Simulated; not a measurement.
# Timings for KTaO2: PBE and r²SCAN

The system is a crystal of composition KTaO2. A run at the r²SCAN+U level (4 atoms, 7×7×7 k mesh) took 18 s, on 4 threads of an Arm Neoverse N1. Every run below took under a minute.

Cell: 4 atoms, space group R-3m, edges of 6.150 Å, angles of 30.4°, 13.22 Å³ per atom. Single points with forces, stress and populations, run with an electronic-structure code. Settings: a 7×7×7 k mesh; spin-polarised.
- PBE+U (plane waves to 420 eV with PAW; U = 6 eV on Ta): 6.5 s on 2 threads of an Intel Xeon Platinum 8175M (Skylake); no gap, pressure 10.2 GPa, largest force 0.687 eV/Å, net moment 2.00 μB
- r²SCAN+U (plane waves to 500 eV with PAW; U = 2 eV on Ta): 18 s on 4 threads of an Arm Neoverse N1; no gap, pressure 1.5 GPa, largest force 1.057 eV/Å, net moment 1.86 μB

No ratio is drawn from the two times, since the runs differ in hardware and settings. The forces show that the atoms are well away from equilibrium.

The r²SCAN+U run was launched with `dft run input.yaml --threads 4 --pin off --max-ram 6144MiB --backend cpu --events-out ev --progress --plain --runs-dir out`.

Times are wall-clock times, each measured once on a host shared with other jobs, which makes it rough. The times of the program are those of a development build of December 2026. Results belong to these settings; their convergence is not shown here.
